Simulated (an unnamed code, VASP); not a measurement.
# HfSiSe at 4 levels of theory: results, times and hardware

The system is a crystal of composition HfSiSe.

Starting cell: 6 atoms, space group P4/nmm, edges of 3.630, 3.630 and 8.320 Å, angles of 90°, 18.27 Å³ per atom. Relaxations of cell and atoms, computed with the unnamed code. Settings: a 9×9×4 k mesh; no spin polarisation. Each one ran with 2 threads of an AMD EPYC 9R45 (Zen 5).

| Method | Basis | Relaxed volume (Å³/atom) | Gap (eV) | Wall time |
| --- | --- | --- | --- | --- |
| LDA | PAW (an earlier set), 420 eV | 17.17 | none | 25 s |
| PBE | PAW (an earlier set), 420 eV | 18.34 | none | 27 s |
| r²SCAN | PAW (an earlier set), 500 eV | 19.37 | none | 1.9 min |

No ratio to PBE is drawn for r²SCAN, since the runs differ in settings.

Another cell: 6 atoms, space group P4/nmm, edges of 3.682, 3.682 and 8.438 Å, angles of 90°, 19.06 Å³ per atom. Single point with forces, stress and fields on a grid, computed with VASP 6.6.1. Settings: plane waves to 400 eV with PAW (Hf_pv, Se, Si); a 3×3×1 k mesh; no spin polarisation. HSE06 result: gap 0.56 eV, pressure −8.4 GPa, largest force 1.414 eV/Å.

The forces show that the atoms are well away from equilibrium.

Each step of the HSE06 run was launched with `mpirun -np 1 vasp_std > vasp.out`.

Times are wall-clock times, each measured once on a host shared with other jobs, which makes it rough. The unnamed code was a development build of December 2026, and later builds may differ in speed. Gaps are read on the k mesh, which can miss the band edges. The 3×3×1 mesh is coarse, and a denser one would cost more. The results hold for the settings shown, and need not be converged.
